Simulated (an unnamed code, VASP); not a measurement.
# The cost of calculations on ScAs

The system is a crystal of composition ScAs. A run at the G₀W₀@PBE level (2 atoms, 6×6×6 k mesh) finished in 1.7 min in the unnamed code, on one NVIDIA H100 GPU and 2 threads of an AMD EPYC 7R13 (Zen 3).

Cell: 2 atoms, space group F-43m, edges of 4.307 Å, angles of 60°, 28.24 Å³ per atom. Single points, run with the unnamed code. Settings: no spin polarisation.

| Method | Basis | k mesh | Gap (eV) | Pressure (GPa) | Wall time | Hardware | Notes |
| --- | --- | --- | --- | --- | --- | --- | --- |
| PBE | PAW, 420 eV | 6×6×6 | 1.57 | 0.7 | 0.75 s | 4 threads, Arm Neoverse V1 | also forces, stress and fields on a grid |
| r²SCAN | PAW, 500 eV | 6×6×6 | 1.90 | 0.0 | 2.7 s | 2 threads, Arm Neoverse V1 | also forces and stress |
| HF | PAW, 420 eV | 6×6×6 | 7.91 | 6.7 | 97 s | 2 threads, Arm Neoverse V1 | also forces, stress and bands on a path |
| HSE06 | PAW, 420 eV | 6×6×6 | 2.35 | 0.2 | 88 s | 2 threads, Arm Neoverse V1 | also forces, stress and bands on a path |
| PBE0 | PAW, 420 eV | 6×6×6 | 3.04 | 0.2 | 90 s | 2 threads, Arm Neoverse V1 | also forces, stress and bands on a path |
| G₀W₀@LDA | PAW, 420 eV | 4×4×4 | 2.36 | – | 36 s | 2 threads, Arm Neoverse V2 | 212 empty bands; screening to 140 eV; contour deformation |
| G₀W₀@PBE | PAW, 420 eV | 6×6×6 | 2.44 | – | 1.7 min | 1 × NVIDIA H100 + 2 threads, AMD EPYC 7R13 (Zen 3) | 600 empty bands; screening to 260 eV; contour deformation |
| G₀W₀@PBE0 | PAW, 420 eV | 6×6×6 | 2.94 | – | 3.2 min | 1 × NVIDIA H100 + 2 threads, AMD EPYC 7R13 (Zen 3) | 309 empty bands; screening to 180 eV; contour deformation |

With matching settings and hardware, PBE0 took about as long as HF. No ratio to HF is drawn for the other higher levels, because of different hardware or settings or possibly different loads on the hosts. The gap is 0.78 eV wider with HSE06 than with PBE. The 2.36 eV of G₀W₀@LDA is a quasiparticle gap; its starting point has 1.47 eV.

The cell is the same as above. Single points, computed with VASP 6.6.1. Settings: no spin polarisation.

| Method | Basis | k mesh | Gap (eV) | Pressure (GPa) | Hardware | Notes |
| --- | --- | --- | --- | --- | --- | --- |
| PBE | PAW (As, Sc_sv), 520 eV | 8×8×8 | 1.56 | 0.8 | 1 MPI rank, Intel Xeon Platinum 8559C (Emerald Rapids) |  |
| r²SCAN | PAW (As, Sc_sv), 550 eV | 6×6×6 | 1.89 | 0.2 | 1 MPI rank, Intel Xeon 6975P-C (Granite Rapids) | also fields on a grid |
| r²SCANh | PAW (As, Sc_sv), 440 eV | 6×6×6 | 2.43 | 0.0 | 1 MPI rank, Intel Xeon Platinum 8375C (Ice Lake) |  |

The starting cell is the same as above. Relaxation of cell and atoms, computed with the unnamed code. Further output: fields on a grid. Settings: plane waves to 420 eV with PAW; a 4×4×4 k mesh; no spin polarisation. HSE06 took 39 s on 2 threads of an Arm Neoverse V1. Result: relaxed volume 28.35 Å³/atom, gap 2.35 eV.

Starting cell: 2 atoms, space group F-43m, edges of 4.324 Å, angles of 60°, 28.58 Å³ per atom. Relaxations of cell and atoms, run with the unnamed code. Settings: a 6×6×6 k mesh; no spin polarisation. Each one ran with 2 threads of an Arm Neoverse V1.

| Method | Basis | Relaxed volume (Å³/atom) | Gap (eV) | Wall time |
| --- | --- | --- | --- | --- |
| PBEsol | PAW, 420 eV | 27.53 | 1.49 | 3.7 s |
| r²SCAN | PAW, 500 eV | 28.24 | 1.90 | 8.0 s |

No ratio is drawn from the two times, since the runs differ in settings.

The r²SCAN (unnamed code, relaxation) run was launched with `dft run input.yaml --threads 2 --pin off --max-ram 2211MiB --backend cpu --events-out ev --progress --plain --runs-dir out`.

Times are wall-clock times, each measured once on a shared host, where other jobs can slow it. Other jobs may have used the GPU too. The unnamed code was a development build of December 2026, and later builds may differ in speed. Gaps are read on the k mesh, which can miss the band edges. Results belong to these settings; their convergence is not shown here.
